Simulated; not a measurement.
How long does r²SCAN take for In3BiN2?

The system is a periodic cell of composition In3BiN2. A run at the r²SCAN level (6 atoms, 6×6×6 k mesh) took 63 s, on 1 thread of an Arm Neoverse V1. Every run below took under ten minutes.

Starting cell: 6 atoms, space group P1, edges of 6.315, 6.346 and 9.963 Å, angles of 72°, 71.8° and 60.4°, 54.00 Å³ per atom. Relaxation of cell and atoms, computed with an electronic-structure code. Settings: plane waves to 420 eV with PAW; a 6×6×4 k mesh; no spin polarisation. PBE took 5.7 min on 3 threads of an Arm Neoverse V1. Result: relaxed volume 54.13 Å³/atom, no gap.

Another cell: 6 atoms, space group R-3m, edges of 9.752 Å, angles of 38.8°, 54.46 Å³ per atom. Single point with forces and stress, run with an electronic-structure code. Settings: plane waves to 500 eV with PAW; a 6×6×6 k mesh; no spin polarisation. r²SCAN took 63 s on 1 thread of an Arm Neoverse V1. Result: no gap, pressure −0.7 GPa, largest force 1.291 eV/Å.

The forces show that the atoms are well away from equilibrium.

The r²SCAN run was launched with:
    dft run input.yaml --threads 1 --pin off --max-ram 2560MiB --backend cpu --events-out ev --progress --plain --runs-dir out

Times are wall-clock times, each measured once on a shared host, where other jobs can slow it. The times of the program are those of a development build of December 2026. Results belong to these settings; their convergence is not shown here.
